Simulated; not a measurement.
# How long does r²SCAN take for C3H2ClNO?

C3H2ClNO (SMILES Clc1ccno1) has 8 atoms, and is taken here as neutral and with spin multiplicity 1. A run at the r²SCAN-D4/def2-SVP level (98 basis functions) finished in 2.1 s, on 2 threads of an Intel Xeon at 2.7 GHz.

Neighbour distances include: C–Cl 1.69 Å, N–O 1.35 Å, C–O 1.34 Å, C–N 1.30 Å. Single points, computed with an electronic-structure code. Hardware for each run: 2 threads of an Intel Xeon at 2.7 GHz.

| Method | Basis | Energy (hartree) | Wall time | Notes |
| --- | --- | --- | --- | --- |
| r²SCAN-D4 | def2-SVP (98 functions) | −705.14265 | 2.1 s | no search from other starts |
| HF | STO-3G (36 functions) | −695.48097 | 0.33 s |  |

No cost ratio is given, since the runs differ in settings.

The r²SCAN-D4/def2-SVP run was launched with `dft run input.yaml --threads 2 --pin off --max-ram 4350MiB --events-out events.jsonl --progress --plain --runs-dir runs`.

Times are wall-clock times, each measured once on a host shared with other jobs, which makes it rough. The times of the program are those of a development build of December 2026. Unless noted, its times include a search for a lower state from other starts. The results hold for the settings shown, and need not be converged.
